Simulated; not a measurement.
# How long does r²SCAN take for CH4BrSi2?

CH4BrSi2 (SMILES [SiH]=C[SiH2]Br) has 8 atoms, and is taken here as neutral and with spin multiplicity 2. A run at the r²SCAN-D4/def2-SVP level (102 basis functions) took 2.7 s, on 2 threads of an Intel Xeon Platinum 8375C (Ice Lake). Every run below took under ten seconds.

Neighbour distances: Si–Br 2.26 Å, Si–C 1.78 to 1.85 Å, Si–H 1.46 to 1.47 Å, C–H 1.09 Å. Single points, computed with an electronic-structure code. Settings: unrestricted. Each one ran with 2 threads of an Intel Xeon Platinum 8375C (Ice Lake).
- r²SCAN-D4 (def2-SVP, 102 functions; no search from other starts): 2.7 s; energy −3192.98968 hartree
- HF (STO-3G, 45 functions): 0.64 s; energy −3155.54097 hartree

No cost ratio is given, since the runs differ in settings. ⟨S²⟩ of the unrestricted determinant reaches 1.47, against 0.75 for a pure spin state.

The r²SCAN-D4/def2-SVP run was launched with `dft run input.yaml --threads 2 --pin off --max-ram 4350MiB --events-out events.jsonl --progress --plain --runs-dir runs`.

Each time is the wall time of a single run on a shared host, where other jobs can slow it. The program was a development build of December 2026, and later builds may differ in speed. Unless noted, its times include a search for a lower state from other starts. Results belong to these settings; their convergence is not shown here.
